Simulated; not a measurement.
# Timings for C3H11BSi: PBE, CCSD(T) and more

C3H11BSi (SMILES CBC[SiH2]C) has 16 atoms, and is taken here as neutral and with spin multiplicity 1. A run at the CCSD(T)/def2-TZVPP level (320 basis functions) took 11 min, on 4 threads of an AMD EPYC 7R13 (Zen 3).

Neighbour distances include: Si–C 1.87 to 1.89 Å, B–C 1.54 to 1.56 Å, Si–H 1.49 Å, C–H 1.09 to 1.10 Å. Single points, computed with an electronic-structure code. Hardware for each run: 4 threads of an AMD EPYC 7R13 (Zen 3).

| Method | Basis | Energy (hartree) | Correlation energy (hartree) | HOMO–LUMO gap (eV) | Dipole (D) | Wall time | Notes |
| --- | --- | --- | --- | --- | --- | --- | --- |
| PBE-D4 | def2-TZVPP (320 functions) | −434.99065 | – | 5.45 | 1.27 | 2.6 s | also forces |
| r²SCAN-D4 | def2-TZVPP (320 functions) | −435.23991 | – | 6.09 | 1.26 | 4.2 s | also forces |
| B3LYP-D4 | def2-TZVPP (320 functions) | −435.41824 | – | 7.31 | 1.19 | 5.5 s | also forces |
| PBE0-D4 | def2-TZVPP (320 functions) | −435.05649 | – | 7.72 | – | 3.1 s |  |
| ωB97X-V | def2-TZVPP (320 functions) | −435.27746 | – | 12.26 | – | 7.0 s |  |
| B2PLYP | def2-TZVPP (320 functions) | −435.08920 | – | – | – | 6.0 s | 9 frozen orbitals |
| MP2 | def2-QZVPP (628 functions) | −434.53766 | −0.81243 | – | – | 30 s | 9 frozen orbitals |
| CCSD(T) | def2-TZVPP (320 functions) | −434.57269 | −0.86353 | – | – | 11 min | 9 frozen orbitals |

At the same numerical settings on the same kind of machine, r²SCAN-D4/def2-TZVPP took about 1.6 times as long as PBE-D4/def2-TZVPP, and B3LYP-D4/def2-TZVPP about 2.1 times. No ratio to PBE-D4/def2-TZVPP is drawn for the other higher levels, since the runs differ in settings.

The CCSD(T)/def2-TZVPP run was launched with `dft run in.yaml --threads 4 --pin off --events-out ev --progress --plain --max-ram 10444MiB`.

Each time is the wall time of a single run on a shared host, where other jobs can slow it. The program was a development build of December 2026, and later builds may differ in speed. Unless noted, its times include a search for a lower state from other starts. The results hold for the settings shown, and need not be converged.
